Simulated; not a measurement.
# C4H5N: results and run times by method

C4H5N has 10 atoms, and is taken here with a charge of +1 and with spin multiplicity 2. A run at the CCSD(T)/def2-TZVPP level (225 basis functions) finished in 5.5 s, on one NVIDIA H100 GPU and 2 threads of an AMD EPYC 7R13 (Zen 3).

Neighbour distances: C–N 1.15 Å, C–C 1.33 to 1.48 Å, C–H 1.09 Å. Single points, run with an electronic-structure code. Settings: cc-pVDZ (95 functions); unrestricted. Each one ran with 1 thread of an Arm Neoverse V1.

| Method | Energy (hartree) | Correlation energy (hartree) | Wall time | Notes |
| --- | --- | --- | --- | --- |
| PBE | −209.52616 | – | 13 s |  |
| SVWN5 | −207.88341 | – | 7.8 s |  |
| r²SCAN | −209.67227 | – | 23 s |  |
| HF | −208.49887 | – | 5.7 s |  |
| B3LYP | −209.79810 | – | 15 s |  |
| HSE06 | −209.53001 | – | 16 s |  |
| ωB97M-V | −209.70124 | – | 2.3 min |  |
| B2PLYP | −209.56953 | – | 20 s | 5 frozen orbitals |
| MP2 | −209.11417 | −0.61530 | 8.1 s | 5 frozen orbitals |
| RPA@PBE | −209.49277 | −1.04899 | 25 s | 5 frozen orbitals |
| CCSD(T) | −209.20036 | −0.70149 | 2.1 min | 5 frozen orbitals |

No ratio to PBE is drawn for the higher levels, because of different settings or searches for a lower state. ⟨S²⟩ of the unrestricted determinant reaches 0.93, against 0.75 for a pure spin state. MP2 gives 88 % of the correlation energy of CCSD(T).

Neighbour distances: C–N 1.15 Å, C–C 1.33 to 1.48 Å, C–H 1.09 Å. Single points, computed with an electronic-structure code. Settings: unrestricted.

| Method | Basis | Energy (hartree) | Correlation energy (hartree) | Wall time | Hardware | Notes |
| --- | --- | --- | --- | --- | --- | --- |
| PBE-D4 | def2-TZVPP (225 functions) | −209.59803 | – | 5.5 s | 2 threads, AMD EPYC 7R13 (Zen 3) |  |
| MP2 | def2-QZVPP (435 functions) | −209.37007 | −0.80111 | 7.5 s | 1 × NVIDIA H100 + 2 threads, AMD EPYC 7R13 (Zen 3) | 5 frozen orbitals |
| CCSD(T) | def2-TZVPP (225 functions) | −209.40053 | −0.84049 | 5.5 s | 1 × NVIDIA H100 + 2 threads, AMD EPYC 7R13 (Zen 3) | 5 frozen orbitals |

No ratio to PBE-D4/def2-TZVPP is drawn for MP2/def2-QZVPP or CCSD(T)/def2-TZVPP, since the runs differ in hardware and settings. ⟨S²⟩ of the unrestricted determinant reaches 0.94, against 0.75 for a pure spin state.

The CCSD(T)/def2-TZVPP run was launched with `dft run in.yaml --threads 2 --pin off --events-out ev --progress --plain --max-ram 20480MiB --backend cuda --devices 0, --max-vram 18GiB`.

Times are wall-clock times, each measured once on a host shared with other jobs, which makes it rough. Other jobs may have used the GPU too. The times of the program are those of a development build of December 2026. Unless noted, its times include a search for a lower state from other starts. Results belong to these settings; their convergence is not shown here.
